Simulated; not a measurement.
# How long does HSE06 take for Li2Se?

The system is a periodic cell of composition Li2Se. A run at the HSE06 level (96 atoms, 1×1×1 k mesh) took 14 min, on 7 threads of an Arm Neoverse V2.

Cell: 96 atoms, space group Fm-3m, edges of 11.895 Å, angles of 90°, 17.53 Å³ per atom. Single points with forces, populations and analysis of states, computed with an electronic-structure code. Settings: no spin polarisation.

| Method | Basis | k mesh | Gap (eV) | Largest force (eV/Å) | Wall time | Hardware | Notes |
| --- | --- | --- | --- | --- | --- | --- | --- |
| PBEsol | PAW, 420 eV | 1×1×1 shifted | 3.40 | 0.007 | 13 s | 1 × NVIDIA GB300 + 8 threads, Arm Neoverse V2 | symmetry off; also stress |
| r²SCAN | PAW, 500 eV | 1×1×1 shifted | 4.05 | 0.005 | 16 s | 1 × NVIDIA GB300 + 8 threads, Arm Neoverse V2 | symmetry off |
| HSE06 | PAW, 420 eV | 1×1×1 | 3.80 | 0.000 | 14 min | 7 threads, Arm Neoverse V2 |  |
| HSE06 | PAW, 420 eV | 1×1×1 shifted | 4.41 | 0.006 | 68 s | 1 × NVIDIA GB300 + 8 threads, Arm Neoverse V2 | symmetry off |

No ratio to PBEsol is drawn for r²SCAN, HSE06 (CPU) or HSE06 (GPU), since the runs differ in hardware or settings. The gap is 1.01 eV wider with HSE06 (GPU) than with PBEsol.

The HSE06 (CPU) run was launched with `dft run in.yaml --threads 7 --pin off --max-ram 13300MiB --runs-dir r --events-out ev --progress --plain`.

Times are wall-clock times, each measured once on a host shared with other jobs, which makes it rough. Other jobs may have used the GPU too. The times of the program are those of a development build of December 2026. Gaps are read on the k mesh, which can miss the band edges. Results belong to these settings; their convergence is not shown here.
